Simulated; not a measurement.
# What PBEsol and HSE06 cost for B31CP32

The system is a supercell of composition B31CP32 with a charge of −1 per cell. A run at the HSE06 level (64 atoms, 1×1×1 shifted k mesh) finished in 8.6 s, on one NVIDIA GB200 GPU and 8 threads of an Arm Neoverse V2. Every run below took under ten seconds.

Cell: 64 atoms, edges of 9.040 Å, angles of 90°, 11.54 Å³ per atom. Single point with forces, populations and analysis of states, computed with an electronic-structure code. Settings: plane waves to 420 eV with PAW; a 1×1×1 shifted k mesh; no spin polarisation; symmetry off. HSE06 took 8.6 s on one NVIDIA GB200 GPU and 8 threads of an Arm Neoverse V2. Result: largest force 0.095 eV/Å.

At one k point in this cell, the results of HSE06 may be off.

Starting cell: 64 atoms, edges of 9.040 Å, angles of 90°, 11.54 Å³ per atom. Its atoms' positions may differ from those above. Relaxation of the atoms, run with an electronic-structure code. Further output: populations. Settings: plane waves to 420 eV with PAW; a 1×1×1 shifted k mesh; no spin polarisation; symmetry off. PBEsol took 3.1 s on one NVIDIA GB200 GPU and 8 threads of an Arm Neoverse V2. Result: gap 0.25 eV.

The HSE06 run was launched with `dft run in.yaml --threads 8 --pin off --max-ram 118750MiB --runs-dir r --events-out ev --progress --plain --backend cuda --devices 0, --max-vram 170GiB`.

Times are wall-clock times, each measured once on a host shared with other jobs, which makes it rough. Other jobs may have used the GPU too. The times of the program are those of a development build of December 2026. Gaps lie between the cell's highest filled and lowest empty level on the k mesh. Results belong to these settings; their convergence is not shown here.
